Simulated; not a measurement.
# SnSi2H4 at 2 levels of theory: results, times and hardware

SnSi2H4 (SMILES [SiH2]1[SiH2][Sn]1) has 7 atoms, and is taken here as neutral and with spin multiplicity 3, which need not be its ground state. A run at the PBE0/def2-TZVPD level (178 basis functions) needed 2.4 min, on 1 thread of an Arm Neoverse N1. Every run below took under five minutes.

Neighbour distances: Sn–Si 2.69 Å, Si–Si 2.29 Å, Si–H 1.49 to 1.50 Å. Single point, computed with an electronic-structure code. Settings: def2-TZVPD (178 functions); unrestricted; core potential. PBE0 took 2.4 min on 1 thread of an Arm Neoverse N1. Result: energy −795.40070 hartree.

Another geometry was used too. Neighbour distances: Sn–Si 2.62 to 2.63 Å, Si–Si 2.32 Å, Si–H 1.46 Å. Single point, run with an electronic-structure code. Settings: def2-SVP (82 functions); unrestricted; no search from other starts; core potential. r²SCAN-D4 took 10 s on 1 thread of an Arm Neoverse N1. Result: energy −795.46634 hartree.

The PBE0/def2-TZVPD run was launched with `dft run input.yaml --threads 1 --pin off --max-ram 2610MiB --events-out events.jsonl --progress --plain --runs-dir runs`.

Each time is the wall time of a single run on a host shared with other jobs, which makes it rough. The program was a development build of December 2026, and later builds may differ in speed. Unless noted, its times include a search for a lower state from other starts. Results belong to these settings; their convergence is not shown here.
